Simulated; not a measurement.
# MoBr4 at 6 levels of theory: results, times and hardware

MoBr4 has 5 atoms, and is taken here as neutral and with spin multiplicity 1. A run at the MP2/def2-TZVP level (232 basis functions) needed 32 s, on 4 threads of an Arm Neoverse V1, building on an earlier run. Every run below took under a minute.

Neighbour distances: Mo–Br 2.39 Å. Single points, computed with an electronic-structure code. Settings: def2-TZVP (232 functions); no search from other starts; core potential; started from an earlier run. Each run used 4 threads of an Arm Neoverse V1.

| Method | Energy (hartree) | Correlation energy (hartree) | HOMO–LUMO gap (eV) | Wall time | Notes |
| --- | --- | --- | --- | --- | --- |
| PBE-D4 | −10363.50363 | – | – | 4.1 s |  |
| r²SCAN-D4 | −10364.98513 | – | – | 9.5 s |  |
| BHLYP-D4 | −10364.84948 | – | 3.98 | 15 s |  |
| PBE0-D4 | −10363.80175 | – | 1.61 | 13 s |  |
| ωB97X-V | −10363.99605 | – | 6.09 | 35 s |  |
| MP2 | −10358.87214 | −1.53340 | – | 32 s | 36 frozen orbitals |

No ratio to PBE-D4 is drawn for the higher levels, because of a start from an earlier run.

The MP2 run was launched with `dft run in.yaml --threads 4 --pin off --events-out ev --progress --plain --max-ram 4787MiB`.

Each time is the wall time of a single run on a host shared with other jobs, which makes it rough. The times of the program are those of a development build of December 2026. The results hold for the settings shown, and need not be converged.
